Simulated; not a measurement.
# The cost of calculations on B3GeN3H7F

B3GeN3H7F (SMILES FB1NB[N]([GeH3])BN1) has 15 atoms, and is taken here as neutral and with spin multiplicity 1. A run at the CCSD(T)/def2-SVP level (165 basis functions) needed 4.8 min, on 2 threads of an Intel Xeon at 2.5 GHz (Skylake/Cascade Lake). Every run below took under five minutes.

Neighbour distances include: Ge–N 1.87 Å, B–F 1.34 Å, B–N 1.42 to 1.44 Å, Ge–H 1.54 Å. Single points, computed with an electronic-structure code. Hardware for each run: 2 threads of an Intel Xeon at 2.5 GHz (Skylake/Cascade Lake).
- MP2 (def2-TZVPP, 363 functions; 16 frozen orbitals): 72 s; energy −2418.15880 hartree, correlation energy −1.40140 hartree
- CCSD(T) (def2-SVP, 165 functions; 16 frozen orbitals): 4.8 min; energy −2417.32803 hartree, correlation energy −1.22836 hartree

No cost ratio is given, since the runs differ in settings.

Another geometry was used too. Neighbour distances include: Ge–N 1.84 Å, B–F 1.34 Å, B–N 1.41 to 1.43 Å, Ge–H 1.50 Å. Single point, computed with an electronic-structure code. Settings: def2-SVP (165 functions); no search from other starts. r²SCAN-D4 took 11 s on 2 threads of an Intel Xeon at 2.5 GHz (Skylake/Cascade Lake). Result: energy −2419.47720 hartree, HOMO–LUMO gap 6.55 eV.

The CCSD(T)/def2-SVP run was launched with `dft run input.yaml --threads 2 --pin off --max-ram 5220MiB --events-out events.jsonl --progress --plain --runs-dir runs`.

Times are wall-clock times, each measured once on a shared host, where other jobs can slow it. The program was a development build of December 2026, and later builds may differ in speed. Unless noted, its times include a search for a lower state from other starts. Results belong to these settings; their convergence is not shown here.
